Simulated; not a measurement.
# The cost of calculations on CHFInO

CHFInO (SMILES O[C][In][F]) has 5 atoms, and is taken here as neutral and with spin multiplicity 2. A run at the r²SCAN-D4/def2-SVP level (73 basis functions) finished in 1.6 s, on 1 thread of an Intel Xeon 6975P-C (Granite Rapids). Every run below took under ten seconds.

Neighbour distances: In–F 2.23 Å, In–C 2.62 Å, C–O 1.23 Å, O–H 1.03 Å. Single points, run with an electronic-structure code. Settings: unrestricted. Each one ran with 1 thread of an Intel Xeon 6975P-C (Granite Rapids).

| Method | Basis | Energy (hartree) | Wall time | Notes |
| --- | --- | --- | --- | --- |
| r²SCAN-D4 | def2-SVP (73 functions) | −403.65636 | 1.6 s | no search from other starts; core potential |
| HF | STO-3G (43 functions) | −5892.58577 | 1.9 s |  |

No ratio is drawn from the two times, since the runs differ in settings.

The r²SCAN-D4/def2-SVP run was launched with `dft run input.yaml --threads 1 --pin off --max-ram 2610MiB --events-out events.jsonl --progress --plain --runs-dir runs`.

Each time is the wall time of a single run on a host shared with other jobs, which makes it rough. The program was a development build of December 2026, and later builds may differ in speed. Unless noted, its times include a search for a lower state from other starts. The results hold for the settings shown, and need not be converged.
